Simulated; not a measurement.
# CuN2H8O2: results and run times by method

CuN2H8O2 has 13 atoms, and is taken here with a charge of −1 and with spin multiplicity 1. A run at the PBE0-D4/def2-TZVPD level (274 basis functions) took 11 s, on 4 threads of an Arm Neoverse N1.

Neighbour distances: Cu–O 1.88 Å, Cu–N 2.09 Å, O–H 0.97 Å, N–H 1.02 to 1.04 Å. Single points, run with an electronic-structure code. Settings: def2-TZVPD (274 functions); no search from other starts. Each one ran with 4 threads of an Arm Neoverse N1.

| Method | Energy (hartree) | HOMO–LUMO gap (eV) | Wall time | Notes |
| --- | --- | --- | --- | --- |
| PBE-D4 | −1904.92584 | – | 10 s | started from an earlier run |
| LC-ωPBE | −1905.08455 | 4.77 | 10 s | started from an earlier run |
| PBE0-D4 | −1904.90565 | 1.26 | 11 s |  |

No ratio to PBE-D4 is drawn for LC-ωPBE or PBE0-D4, because of different settings or a start from an earlier run. The highest filled level lies above zero in at least one run, where the extra charge is then held only by the finite basis.

The PBE0-D4 run was launched with `dft run in.yaml --threads 4 --pin off --events-out ev --progress --plain --max-ram 4787MiB`.

Times are wall-clock times, each measured once on a shared host, where other jobs can slow it. The program was a development build of December 2026, and later builds may differ in speed. Results belong to these settings; their convergence is not shown here.
